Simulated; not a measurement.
CHBK: results and run times by method

CHBK (SMILES [B+]=[CH][K]) has 4 atoms, and is taken here with a charge of +1 and with spin multiplicity 3, which need not be its ground state. A run at the CCSD(T)/def2-TZVPP level (109 basis functions) needed 31 s, on 1 thread of an Arm Neoverse V1. Every run below took under a minute.

Neighbour distances: K–C 3.09 Å, B–C 1.38 Å, C–H 1.09 Å. Single points, computed with an electronic-structure code. Settings: unrestricted. Hardware for each run: 1 thread of an Arm Neoverse V1.

Method   Basis                       Energy (hartree)  Correlation energy (hartree)  Wall time  Notes
PBE0     def2-TZVPD (119 functions)  −662.86655        –                             13 s       also forces
CCSD(T)  def2-TZVPP (109 functions)  −662.38555        −0.38769                      31 s       7 frozen orbitals

No ratio is drawn from the two times, since the runs differ in settings.

The CCSD(T)/def2-TZVPP run was launched with:
    dft run input.yaml --threads 1 --pin off --max-ram 2610MiB --events-out events.jsonl --progress --plain --runs-dir runs

Each time is the wall time of a single run on a shared host, where other jobs can slow it. The times of the program are those of a development build of December 2026. Unless noted, its times include a search for a lower state from other starts. The results hold for the settings shown, and need not be converged.
